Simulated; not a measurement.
# How long does CCSD(T) take for Li7O4?

Li7O4 has 11 atoms, and is taken here as neutral and with spin multiplicity 2. A run at the CCSD(T)/def2-SVP level (119 basis functions) needed 36 s, on 4 threads of an Intel Xeon 6975P-C (Granite Rapids), building on an earlier run.

Neighbour distances: Li–O 1.63 to 1.80 Å, Li–Li 2.41 to 3.15 Å. Single points, computed with an electronic-structure code. Settings: unrestricted; no search from other starts. Each one ran with 4 threads of an Intel Xeon 6975P-C (Granite Rapids).

| Method | Basis | Energy (hartree) | Correlation energy (hartree) | Dipole (D) | Wall time | Notes |
| --- | --- | --- | --- | --- | --- | --- |
| BLYP-D4 | def2-TZVP (222 functions) | −354.01564 | – | – | 2.6 s | started from an earlier run |
| PBE-D4 | def2-TZVP (222 functions) | −353.55700 | – | 3.89 | 2.5 s | started from an earlier run; also forces |
| r²SCAN-D4 | def2-TZVP (222 functions) | −353.83699 | – | – | 4.0 s | started from an earlier run |
| HF | STO-3G (55 functions) | −347.30094 | – | – | 0.55 s |  |
| PBE0-D4 | def2-TZVP (222 functions) | −353.54707 | – | – | 3.7 s | started from an earlier run |
| ωB97X-V | def2-TZVP (222 functions) | −353.85639 | – | – | 9.5 s | started from an earlier run |
| B2PLYP | def2-TZVP (222 functions) | −353.79716 | – | – | 5.5 s | 4 frozen orbitals; started from an earlier run |
| MP2 | def2-TZVP (222 functions) | −353.28721 | −1.26931 | – | 3.6 s | 4 frozen orbitals; started from an earlier run |
| CCSD(T) | def2-SVP (119 functions) | −352.50505 | −0.87897 | – | 36 s | 4 frozen orbitals; started from an earlier run |

No ratio to PBE-D4/def2-TZVP is drawn for the higher levels, since the runs differ in settings. ⟨S²⟩ of the unrestricted determinant reaches 1.18, against 0.75 for a pure spin state. The T1 diagnostic reaches 0.049, so coupled cluster is less dependable here than usual.

The CCSD(T)/def2-SVP run was launched with `dft run in.yaml --threads 4 --pin off --events-out ev --progress --plain --max-ram 4787MiB`.

Times are wall-clock times, each measured once on a host shared with other jobs, which makes it rough. The times of the program are those of a development build of December 2026. Results belong to these settings; their convergence is not shown here.
